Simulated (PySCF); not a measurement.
# InHI2 at 9 levels of theory: results, times and hardware

InHI2 has 4 atoms, and is taken here as neutral and with spin multiplicity 1. A run at the CCSD(T)/def2-TZVPP level (164 basis functions) finished in 9.7 min in PySCF, on 2 threads of an Intel Xeon Platinum 8259CL (Cascade Lake). Every run below took under ten minutes.

Neighbour distances: In–I 2.65 Å, In–H 1.71 Å. Single points, computed with PySCF 2.14.0. Settings: def2-TZVPP (164 functions); density fitting; core potential. Hardware for each run: 2 threads of an Intel Xeon Platinum 8259CL (Cascade Lake).

| Method | Energy (hartree) | Correlation energy (hartree) | HOMO–LUMO gap (eV) | Dipole (D) | Wall time | Notes |
| --- | --- | --- | --- | --- | --- | --- |
| PBE-D4 | −786.23480 | – | 3.64 | 1.42 | 15 s |  |
| SVWN5 | −785.12505 | – | 3.54 | 1.50 | 12 s |  |
| r²SCAN-D4 | −786.56200 | – | 4.13 | 1.55 | 22 s |  |
| B3LYP-D4 | −786.52205 | – | 5.00 | 1.52 | 11 s |  |
| PBE0-D4 | −786.28821 | – | 5.49 | 1.57 | 9.9 s |  |
| ωB97M-V | −786.16700 | – | 9.11 | 1.65 | 50 s |  |
| PBE-QIDH | −785.77522 | – | – | – | 11 s | 12 frozen orbitals |
| MP2 | −784.49818 | −1.26680 | – | – | 4.2 s | 12 frozen orbitals |
| CCSD(T) | −784.46616 | −1.23478 | – | – | 9.7 min | 12 frozen orbitals |

On like hardware and at like settings, PBE-QIDH took about 0.71 times as long as PBE-D4, MP2 about 0.28 times and CCSD(T) about 38 times. A ratio under one can come from fewer iterations or a quieter host. MP2 gives 103 % of the correlation energy of CCSD(T).

The CCSD(T) run was launched with `python input.py`.

Each time is the wall time of a single run on a host shared with other jobs, which makes it rough. Results belong to these settings; their convergence is not shown here.
